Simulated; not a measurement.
# The cost of calculations on CH7ClGeSi

CH7ClGeSi (SMILES C[SiH](Cl)[GeH3]) has 11 atoms, and is taken here as neutral and with spin multiplicity 3, which need not be its ground state. A run at the B97/x2c-TZVPPall level (261 basis functions) took 25 s, on 4 threads of an Arm Neoverse V2.

Neighbour distances include: Ge–Si 2.38 Å, Si–Cl 2.07 Å, Si–C 1.86 Å, Ge–H 1.54 Å. Single point with forces, computed with an electronic-structure code. Settings: x2c-TZVPPall (261 functions); unrestricted; density fitting. B97 took 25 s on 4 threads of an Arm Neoverse V2. Result: energy −2892.52541 hartree, dipole 1.39 D.

Another geometry was used too. Neighbour distances include: Ge–Si 2.34 Å, Si–Cl 2.02 Å, Si–C 1.90 Å, Ge–H 1.50 Å. Single point, run with an electronic-structure code. Settings: def2-SVP (117 functions); unrestricted; no search from other starts. r²SCAN-D4 took 4.2 s on 2 threads of an Intel Xeon 6975P-C (Granite Rapids). Result: energy −2868.22970 hartree.

The B97/x2c-TZVPPall run was launched with `dft run in.yaml --threads 4 --pin off --events-out ev --progress --plain --max-ram 10444MiB`.

Each time is the wall time of a single run on a shared host, where other jobs can slow it. The program was a development build of December 2026, and later builds may differ in speed. Unless noted, its times include a search for a lower state from other starts. Results belong to these settings; their convergence is not shown here.
